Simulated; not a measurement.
# What PBE and CCSD(T) cost for C4Na

C4Na has 5 atoms, and is taken here with a charge of +1 and with spin multiplicity 3, which need not be its ground state. A run at the CCSD(T)/def2-TZVPP level (156 basis functions) needed 22 s, on 4 threads of an AMD EPYC 9R45 (Zen 5), building on an earlier run. Every run below took under a minute.

Neighbour distances: Na–C 2.43 Å, C–C 1.38 to 1.51 Å. Single points, computed with an electronic-structure code. Settings: unrestricted; no search from other starts; started from an earlier run. Each run used 4 threads of an AMD EPYC 9R45 (Zen 5).

| Method | Basis | Energy (hartree) | Correlation energy (hartree) | Wall time | Notes |
| --- | --- | --- | --- | --- | --- |
| LDA | def2-TZVP (156 functions) | −311.96066 | – | 0.40 s |  |
| PBE-D4 | def2-TZVP (156 functions) | −313.91902 | – | 0.70 s |  |
| r²SCAN-D4 | def2-TZVP (156 functions) | −314.11259 | – | 1.3 s |  |
| HF | def2-TZVP (156 functions) | −312.89033 | – | 0.85 s |  |
| CAM-B3LYP-D4 | def2-TZVP (156 functions) | −314.11442 | – | 1.2 s |  |
| PBE0-D4 | def2-TZVP (156 functions) | −313.93494 | – | 0.85 s |  |
| B2PLYP | def2-TZVP (156 functions) | −314.01855 | – | 1.2 s | 5 frozen orbitals |
| MP2 | def2-TZVP (156 functions) | −313.56954 | −0.67920 | 0.60 s | 5 frozen orbitals |
| RPA@PBE | def2-TZVP (156 functions) | −313.93657 | −1.09951 | 1.1 s | 5 frozen orbitals |
| CCSD(T) | def2-TZVPP (156 functions) | −313.62942 | −0.73908 | 22 s | 5 frozen orbitals |

No ratio to PBE-D4/def2-TZVP is drawn for the higher levels, because of different settings or a start from an earlier run.

The CCSD(T)/def2-TZVPP run was launched with `dft run in.yaml --threads 4 --pin off --events-out ev --progress --plain --max-ram 3916MiB`.

Each time is the wall time of a single run on a shared host, where other jobs can slow it. The times of the program are those of a development build of December 2026. The results hold for the settings shown, and need not be converged.
